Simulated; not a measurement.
Timings for Sn2F3: PBE, CCSD(T) and more

Sn2F3 has 5 atoms, and is taken here as neutral and with spin multiplicity 2. A run at the CCSD(T)/def2-SVP level (94 basis functions) needed 29 s, on 4 threads of an Arm Neoverse V1, building on an earlier run. Every run below took under a minute.

Neighbour distances: Sn–Sn 3.46 Å, Sn–F 1.95 to 2.18 Å. Single points, run with an electronic-structure code. Settings: unrestricted; no search from other starts; core potential; started from an earlier run. Each one ran with 4 threads of an Arm Neoverse V1.

Method      Basis                      Energy (hartree)  Correlation energy (hartree)  Dipole (D)  Wall time  Notes
PBE-D4      def2-TZVP (193 functions)  −728.15813        –                             2.26        3.4 s      also forces
r²SCAN-D4   def2-TZVP (193 functions)  −728.47609        –                             –           8.0 s
LC-ωPBE     def2-TZVP (193 functions)  −728.32044        –                             –           4.5 s
PBE0-D4     def2-TZVP (193 functions)  −728.15777        –                             –           5.5 s
r²SCAN0-D4  def2-TZVP (193 functions)  −728.36987        –                             –           10 s
MP2         def2-TZVP (193 functions)  −726.67104        −1.35094                      –           6.0 s      11 frozen orbitals
RPA@PBE     def2-TZVP (193 functions)  −727.16275        −1.93120                      –           8.5 s      11 frozen orbitals
CCSD(T)     def2-SVP (94 functions)    −725.68890        −0.76349                      –           29 s       11 frozen orbitals

No ratio to PBE-D4/def2-TZVP is drawn for the higher levels, since the runs differ in settings.

The CCSD(T)/def2-SVP run was launched with:
    dft run in.yaml --threads 4 --pin off --events-out ev --progress --plain --max-ram 4787MiB

Times are wall-clock times, each measured once on a host shared with other jobs, which makes it rough. The times of the program are those of a development build of December 2026. The results hold for the settings shown, and need not be converged.
